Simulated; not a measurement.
The cost of calculations on BC2NH8

The system is a periodic cell of composition BC2NH8. A relaxation of cell and atoms at the r²SCAN level (24 atoms, 4×4×4 k mesh) took 84 s, on 8 threads of an Arm Neoverse V1. Every run below took under five minutes.

Starting cell: 24 atoms, space group P-1, edges of 5.792, 5.967 and 6.134 Å, angles of 81.2°, 82° and 66.1°, 7.95 Å³ per atom. Relaxations of cell and atoms, run with an electronic-structure code. Settings: a 4×4×4 k mesh; no spin polarisation. Each one ran with 8 threads of an Arm Neoverse V1.

Method  Basis        Relaxed volume (Å³/atom)  Gap (eV)  Wall time
LDA     PAW, 420 eV  6.94                      4.95      46 s
PBE     PAW, 420 eV  10.14                     5.20      84 s
r²SCAN  PAW, 500 eV  8.31                      5.94      84 s

No ratio to PBE is drawn for r²SCAN, since the runs differ in settings.

The r²SCAN run was launched with:
    dft run input.yaml --threads 8 --pin off --max-ram 22528MiB --backend cpu --events-out ev --progress --plain --runs-dir out

Times are wall-clock times, each measured once on a host shared with other jobs, which makes it rough. The times of the program are those of a development build of December 2026. Gaps are read on the k mesh, which can miss the band edges. The results hold for the settings shown, and need not be converged.
